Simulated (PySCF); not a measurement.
# What PBE and ωB97X cost for LaHO2

LaHO2 has 4 atoms, and is taken here as neutral and with spin multiplicity 1. A run at the ωB97X level (66 basis functions) finished in 2.6 s in PySCF, on 2 threads of an Arm Neoverse V2, building on an earlier run.

Neighbour distances: La–O 1.91 to 2.18 Å, La–H 2.97 Å, O–H 0.96 Å. Single points with forces, computed with PySCF 2.14.0. Settings: La lcecp-1-SVP with ECP46, O def2-SVP, H def2-SVP (66 functions); density fitting; started from an earlier run. Each run used 2 threads of an Arm Neoverse V2.
- PBE: 2.4 s; energy −182.46809 hartree, HOMO–LUMO gap 2.65 eV, dipole 5.44 D
- ωB97X: 2.6 s; energy −182.54808 hartree, HOMO–LUMO gap 8.38 eV, dipole 6.45 D

No ratio is drawn from the two times, because of a start from an earlier run.

The ωB97X run was launched with `OMP_NUM_THREADS=2 python run.py`.

Each time is the wall time of a single run on a shared host, where other jobs can slow it. The results hold for the settings shown, and need not be converged.
